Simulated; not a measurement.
# GaAlP2 at 2 levels of theory: results, times and hardware

The system is a periodic cell of composition GaAlP2. A run at the r²SCAN level (64 atoms, 1×1×1 shifted k mesh) took 5.4 s, on one NVIDIA GB300 GPU and 8 threads of an Arm Neoverse V2. Every run below took under ten seconds.

Cell: 64 atoms, space group P1, edges of 10.912 Å, angles of 90°, 20.30 Å³ per atom. Single point with forces, populations and analysis of states, run with an electronic-structure code. Settings: plane waves to 500 eV with PAW; a 1×1×1 shifted k mesh; no spin polarisation; symmetry off. r²SCAN took 5.4 s on one NVIDIA GB300 GPU and 8 threads of an Arm Neoverse V2. Result: gap 2.44 eV, largest force 0.045 eV/Å.

Starting cell: 64 atoms, space group P1, edges of 10.908 Å, angles of 90°, 20.28 Å³ per atom. Relaxation of the atoms and part of the cell, run with an electronic-structure code. Further output: populations. Settings: plane waves to 420 eV with PAW; a 1×1×1 shifted k mesh; no spin polarisation; symmetry off. PBEsol took 6.1 s on one NVIDIA GB300 GPU and 8 threads of an Arm Neoverse V2. Result: relaxed volume 20.30 Å³/atom, gap 2.00 eV.

The r²SCAN run was launched with `dft run in.yaml --threads 8 --pin off --max-ram 118750MiB --runs-dir r --events-out ev --progress --plain --backend cuda --devices 0,`.

Each time is the wall time of a single run on a shared host, where other jobs can slow it. Other jobs may have used the GPU too. The program was a development build of December 2026, and later builds may differ in speed. Gaps are read on the k mesh, which can miss the band edges. Results belong to these settings; their convergence is not shown here.
